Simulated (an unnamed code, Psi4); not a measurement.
# Timings for BHOCl: PBE, CCSD and more

BHOCl has 4 atoms, and is taken here with a charge of +1 and with spin multiplicity 1.

Neighbour distances: B–Cl 1.74 Å, B–O 1.33 Å, O–H 0.96 Å. Single points, computed with the unnamed code. Settings: STO-3G (20 functions). Each one ran with 1 thread of an Arm Neoverse V1.

| Method | Energy (hartree) | Correlation energy (hartree) | Wall time | Notes |
| --- | --- | --- | --- | --- |
| PBE | −553.93828 | – | 0.97 s |  |
| SVWN5 | −551.90809 | – | 0.66 s |  |
| r²SCAN | −554.20582 | – | 2.2 s |  |
| HF | −553.13343 | – | 0.12 s |  |
| HSE06 | −554.00057 | – | 1.2 s |  |
| PBE0 | −554.01222 | – | 0.97 s |  |
| ωB97M-V | −554.30094 | – | 16 s |  |
| B2PLYP | −553.96114 | – | 1.3 s | 7 frozen orbitals |
| MP2 | −553.25331 | −0.11988 | 0.12 s | 7 frozen orbitals |
| RPA@PBE | −553.34443 | −0.23674 | 1.5 s | 7 frozen orbitals |
| CCSD(T) | −553.27828 | −0.14485 | 0.18 s | 7 frozen orbitals |
| CCSDT | −553.27965 | −0.14622 | 0.32 s | 7 frozen orbitals |
| CCSDT(Q) | −553.27946 | −0.14603 | 0.36 s | 7 frozen orbitals |
| CCSDTQ | −553.27929 | −0.14587 | 6.6 s | 7 frozen orbitals |
| full CI | −553.27907 | – | 7.8 s | 7 frozen orbitals |

With matching settings and hardware, B2PLYP took about as long as HSE06, RPA@PBE about 1.2 times as long and full CI about 6.4 times as long. No ratio to HSE06 is drawn for the other higher levels, because of different settings or a very short run. CCSDTQ lies 1.01 millihartree below CCSD(T).

The geometry is the same as above. Single points, computed with Psi4 1.11.

| Method | Basis | Energy (hartree) | Correlation energy (hartree) | HOMO–LUMO gap (eV) | Notes |
| --- | --- | --- | --- | --- | --- |
| B3LYP | 6-31G* (51 functions) | −560.56642 | – | 4.95 | Cartesian functions; also forces |
| MP2 | def2-TZVP (105 functions) | −559.89911 | −0.49785 | – | 7 frozen orbitals |
| CCSD | def2-TZVP (105 functions) | −559.91831 | −0.51705 | – | 7 frozen orbitals |

No ratio to B3LYP/6-31G* is drawn for MP2/def2-TZVP or CCSD/def2-TZVP, since the runs differ in hardware and settings. MP2/def2-TZVP gives 96 % of the correlation energy of CCSD/def2-TZVP.

The CCSD/def2-TZVP run was launched with `psi4 job.inp job.out -n 1`.

Each time is the wall time of a single run on a shared host, where other jobs can slow it. The times of the unnamed code are those of a development build of December 2026. Unless noted, its times include a search for a lower state from other starts. The results hold for the settings shown, and need not be converged.
